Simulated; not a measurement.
GaNH at 14 levels of theory: results, times and hardware

GaNH has 3 atoms, and is taken here as neutral and with spin multiplicity 4, which need not be its ground state. A run at the CCSDT(Q)/cc-pVDZ level (46 basis functions) needed 12 s, on 1 thread of an Arm Neoverse V2. Every run below took under a minute.

Neighbour distances: Ga–N 1.98 Å, Ga–H 1.59 Å. The geometry need not be a minimum. Single points, computed with an electronic-structure code. Each run used 1 thread of an Arm Neoverse V2.

Method         Basis                   Energy (hartree)  Correlation energy (hartree)  Dipole (D)  Wall time  Notes
PBE            cc-pVDZ (46 functions)  −1979.64492       –                             –           2.2 s      unrestricted
B97M-V         cc-pVDZ (46 functions)  −1979.62504       –                             –           4.3 s      unrestricted
r²SCAN         cc-pVDZ (46 functions)  −1979.96588       –                             1.18        3.3 s      unrestricted; also forces
HF             cc-pVDZ (46 functions)  −1978.14969       –                             –           1.0 s      unrestricted
B3LYP          cc-pVDZ (46 functions)  −1980.05792       –                             –           1.6 s      unrestricted
BHLYP          cc-pVDZ (46 functions)  −1979.95905       –                             –           1.5 s      unrestricted
ωB97M-V        cc-pVDZ (46 functions)  −1979.88085       –                             1.31        9.0 s      unrestricted; also forces
B2PLYP         cc-pVDZ (46 functions)  −1979.53688       –                             –           1.8 s      15 frozen orbitals; unrestricted
MP2            cc-pVDZ (46 functions)  −1978.30762       −0.15793                      –           0.42 s     10 frozen orbitals; unrestricted; no search from other starts
RPA@PBE        cc-pVDZ (46 functions)  −1978.41259       −0.29861                      –           3.1 s      15 frozen orbitals; unrestricted
MRCISD+Q(3,6)  6-31G (40 functions)    −1977.93934       –                             –           2.4 s      frozen core; restricted open-shell
CCSD(T)        cc-pVDZ (46 functions)  −1978.32467       −0.17498                      –           5.0 s      15 frozen orbitals; unrestricted; also forces
CCSDT          cc-pVDZ (46 functions)  −1978.32572       −0.17602                      –           8.5 s      15 frozen orbitals; unrestricted
CCSDT(Q)       cc-pVDZ (46 functions)  −1978.32604       −0.17634                      –           12 s       15 frozen orbitals; unrestricted

No ratio to PBE/cc-pVDZ is drawn for the higher levels, because of different settings or searches for a lower state. CCSDT(Q)/cc-pVDZ lies 1.37 millihartree below CCSD(T)/cc-pVDZ.

The CCSDT(Q)/cc-pVDZ run was launched with:
    dft run in.yaml --threads 1 --pin off --events-out ev --progress --plain --max-ram 2393MiB

Each time is the wall time of a single run on a shared host, where other jobs can slow it. The program was a development build of December 2026, and later builds may differ in speed. Unless noted, its times include a search for a lower state from other starts. Results belong to these settings; their convergence is not shown here.
